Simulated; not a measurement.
# CH4BrFSi: results and run times by method

CH4BrFSi (SMILES FC[SiH2]Br) has 8 atoms, and is taken here as neutral and with spin multiplicity 3, which need not be its ground state. A run at the r²SCANh-D3(BJ)-ATM/x2c-TZVPPall level (208 basis functions) finished in 27 s, on 4 threads of an Arm Neoverse V1. Every run below took under a minute.

Neighbour distances include: Si–Br 2.22 Å, Si–C 1.89 Å, C–F 1.39 Å, Si–H 1.48 Å. Single points, computed with an electronic-structure code. Settings: unrestricted. Hardware for each run: 4 threads of an Arm Neoverse V1.
- SVWN5 (def2-SVPD, 140 functions; also forces): 6.0 s; energy −2997.61198 hartree, dipole 1.25 D
- r²SCANh-D3(BJ)-ATM (x2c-TZVPPall, 208 functions): 27 s; energy −3036.58311 hartree
- B2PLYP (6-31G, 66 functions; 16 frozen orbitals): 15 s; energy −3002.59766 hartree

No ratio to SVWN5/def2-SVPD is drawn for r²SCANh-D3(BJ)-ATM/x2c-TZVPPall or B2PLYP/6-31G, since the runs differ in settings.

The r²SCANh-D3(BJ)-ATM/x2c-TZVPPall run was launched with `dft run in.yaml --threads 4 --pin off --events-out ev --progress --plain --max-ram 10444MiB`.

Each time is the wall time of a single run on a host shared with other jobs, which makes it rough. The times of the program are those of a development build of December 2026. Unless noted, its times include a search for a lower state from other starts. The results hold for the settings shown, and need not be converged.
